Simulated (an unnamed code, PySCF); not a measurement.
Timings for C4H12O2Si: PBE, CCSD(T) and more

C4H12O2Si has 19 atoms, and is taken here as neutral and with spin multiplicity 1. A run at the CCSD(T)/def2-SVP level (162 basis functions) took 59 s in the unnamed code, on 4 threads of an Arm Neoverse V2, building on an earlier run. Every run below took under a minute.

Neighbour distances include: Si–O 1.66 Å, C–O 1.42 Å, C–C 1.52 Å, Si–H 1.49 Å. Single points, run with the unnamed code. Settings: no search from other starts; started from an earlier run. Each one ran with 4 threads of an Arm Neoverse V2.

Method     Basis                      Energy (hartree)  Correlation energy (hartree)  HOMO–LUMO gap (eV)  Dipole (D)  Wall time  Notes
PBE-D4     def2-TZVP (295 functions)  −599.26808        –                             6.66                0.91        5.0 s      also forces
r²SCAN-D4  def2-TZVP (295 functions)  −599.59930        –                             7.41                –           7.5 s
B3LYP-D4   def2-TZVP (295 functions)  −599.85487        –                             8.55                –           6.0 s
LC-ωPBE    def2-TZVP (295 functions)  −599.52477        –                             13.92               –           4.9 s
PBE0-D4    def2-TZVP (295 functions)  −599.32609        –                             9.04                –           6.5 s
B2PLYP     def2-TZVP (295 functions)  −599.41653        –                             –                   –           12 s       11 frozen orbitals
MP2        def2-TZVP (295 functions)  −598.59719        −1.26314                      –                   –           6.5 s      11 frozen orbitals
CCSD(T)    def2-SVP (162 functions)   −598.01894        −1.14982                      –                   –           59 s       11 frozen orbitals

No ratio to PBE-D4/def2-TZVP is drawn for the higher levels, since the runs differ in settings.

Another geometry was used too. Neighbour distances include: Si–O 1.61 to 1.62 Å, C–O 1.40 Å, C–C 1.52 Å, Si–H 1.46 to 1.47 Å. TDDFT calculations with polarisability, computed with PySCF 2.14.0 (with in-house routines). Settings: def2-SVPD (246 functions); density fitting. Each run used 1 thread of an Arm Neoverse V2.

Method  Lowest singlet excitation (eV)  HOMO–LUMO gap (eV)  Notes
OPBE    6.60                            6.57                1 singlet and 2 triplets; continuum solvent, chloroform
PBE0    7.25                            8.57                6 singlets and 2 triplets

The CCSD(T)/def2-SVP run was launched with:
    dft run in.yaml --threads 4 --pin off --events-out ev --progress --plain --max-ram 4787MiB

Each time is the wall time of a single run on a host shared with other jobs, which makes it rough. The times of the unnamed code are those of a development build of December 2026. The results hold for the settings shown, and need not be converged.
